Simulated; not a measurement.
# GaSnHSO: results and run times by method

GaSnHSO (SMILES [O]1[GaH-]2[S+]=[Sn]12) has 5 atoms, and is taken here as neutral and with spin multiplicity 1. A run at the CCSD(T)/def2-SVP level (95 basis functions) needed 14 s, on 1 thread of an Arm Neoverse V1. Every run below took under a minute.

Neighbour distances include: Ga–Sn 2.94 Å, Sn–S 2.50 Å, Sn–O 2.02 Å, Ga–S 2.23 Å. Single points, computed with an electronic-structure code. Settings: core potential. Hardware for each run: 1 thread of an Arm Neoverse V1.
- PBE0 (def2-TZVPD, 205 functions; also forces): 18 s; energy −2612.87530 hartree, HOMO–LUMO gap 4.59 eV, dipole 1.26 D
- MP2 (def2-TZVPP, 185 functions; 19 frozen orbitals): 9.3 s; energy −2610.67569 hartree, correlation energy −0.93785 hartree
- CCSD(T) (def2-SVP, 95 functions; 19 frozen orbitals): 14 s; energy −2609.88947 hartree, correlation energy −0.64597 hartree

No ratio to PBE0/def2-TZVPD is drawn for MP2/def2-TZVPP or CCSD(T)/def2-SVP, since the runs differ in settings.

Another geometry was used too. Neighbour distances include: Ga–Sn 3.00 Å, Sn–S 2.44 Å, Sn–O 2.13 Å, Ga–S 2.31 Å. Single point, computed with an electronic-structure code. Settings: def2-SVP (95 functions); no search from other starts; core potential. r²SCAN-D4 took 3.6 s on 1 thread of an Arm Neoverse V1. Result: energy −2612.86256 hartree.

The CCSD(T)/def2-SVP run was launched with `dft run input.yaml --threads 1 --pin off --max-ram 2610MiB --events-out events.jsonl --progress --plain --runs-dir runs`.

Times are wall-clock times, each measured once on a shared host, where other jobs can slow it. The times of the program are those of a development build of December 2026. Unless noted, its times include a search for a lower state from other starts. Results belong to these settings; their convergence is not shown here.
